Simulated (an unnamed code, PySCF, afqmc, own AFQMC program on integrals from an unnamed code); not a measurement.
# HfH4S4 at 15 levels of theory: results, times and hardware

HfH4S4 (SMILES [SH][Hf]([SH])([SH])[SH]) has 9 atoms, and is taken here as neutral and with spin multiplicity 1. A run at the CCSD(T)/def2-TZVPP level (280 basis functions) took 8.0 s in the unnamed code, on one NVIDIA H100 GPU and 2 threads of an AMD EPYC 7R13 (Zen 3).

Neighbour distances: Hf–S 2.43 Å, S–H 1.35 Å. Single points, computed with the unnamed code. Settings: core potential. Each run used one NVIDIA H100 GPU and 2 threads of an AMD EPYC 7R13 (Zen 3).

| Method | Basis | Energy (hartree) | Correlation energy (hartree) | HOMO–LUMO gap (eV) | Wall time | Notes |
| --- | --- | --- | --- | --- | --- | --- |
| LDA | def2-TZVPP (280 functions) | −1637.83613 | – | 3.89 | 3.4 s |  |
| BLYP-D4 | def2-TZVPP (280 functions) | −1643.43573 | – | 3.93 | 3.3 s |  |
| B97M-V | def2-TZVPP (280 functions) | −1643.06062 | – | 4.51 | 5.5 s |  |
| r²SCAN-D4 | def2-TZVPP (280 functions) | −1643.37372 | – | 4.43 | 4.6 s | also forces |
| HSE06-D4 | def2-TZVPP (280 functions) | −1642.86049 | – | 5.19 | 6.0 s |  |
| PBE0-D4 | def2-TZVPP (280 functions) | −1642.89158 | – | 5.96 | 4.9 s |  |
| r²SCAN0-D4 | def2-TZVPP (280 functions) | −1643.31018 | – | 6.27 | 4.4 s |  |
| B2PLYP | def2-TZVPP (280 functions) | −1642.83855 | – | – | 6.5 s | 20 frozen orbitals |
| MP2 | def2-QZVPP (481 functions) | −1641.38976 | −1.15110 | – | 6.0 s | 20 frozen orbitals |
| RPA@PBE | def2-TZVPP (280 functions) | −1641.81360 | −1.70241 | – | 7.0 s | 20 frozen orbitals |
| CCSD(T) | def2-TZVPP (280 functions) | −1641.34763 | −1.15431 | – | 8.0 s | 20 frozen orbitals |

No ratio to LDA/def2-TZVPP is drawn for the higher levels, because of different settings or a GPU on a shared host.

Another geometry was used too. Neighbour distances: Hf–S 2.43 Å, S–H 1.36 Å. Single point, run with afqmc (an in-house AFQMC program). Settings: def2-SVP (124 functions); 32 correlated electrons; integrals made beforehand. AFQMC/CISD (phaseless, with the CISD trial state; statistical error 0.33 millihartree). Result: energy −1640.34066 hartree.

Another geometry was used too. Neighbour distances: Hf–S 2.44 Å, S–H 1.36 Å. Single points with forces, computed with PySCF 2.14.0. Settings: Hf def2-SVP with ECP60, S def2-SVP, H def2-SVP (124 functions); density fitting; started from an earlier run. Each run used 2 threads of an Arm Neoverse V1.

| Method | Energy (hartree) | HOMO–LUMO gap (eV) |
| --- | --- | --- |
| BP86 | −1643.14167 | 3.67 |
| HF | −1639.62117 | 11.86 |
| B3LYP | −1642.96835 | 5.21 |

No ratio to BP86 is drawn for B3LYP, because of a start from an earlier run.

The CCSD(T)/def2-TZVPP run was launched with `dft run in.yaml --threads 2 --pin off --events-out ev --progress --plain --max-ram 22528MiB --backend cuda --devices 0, --max-vram 18GiB`.

Each time is the wall time of a single run on a host shared with other jobs, which makes it rough. Other jobs may have used the GPU too. The times of the unnamed code are those of a development build of December 2026. Unless noted, its times include a search for a lower state from other starts. Results belong to these settings; their convergence is not shown here.
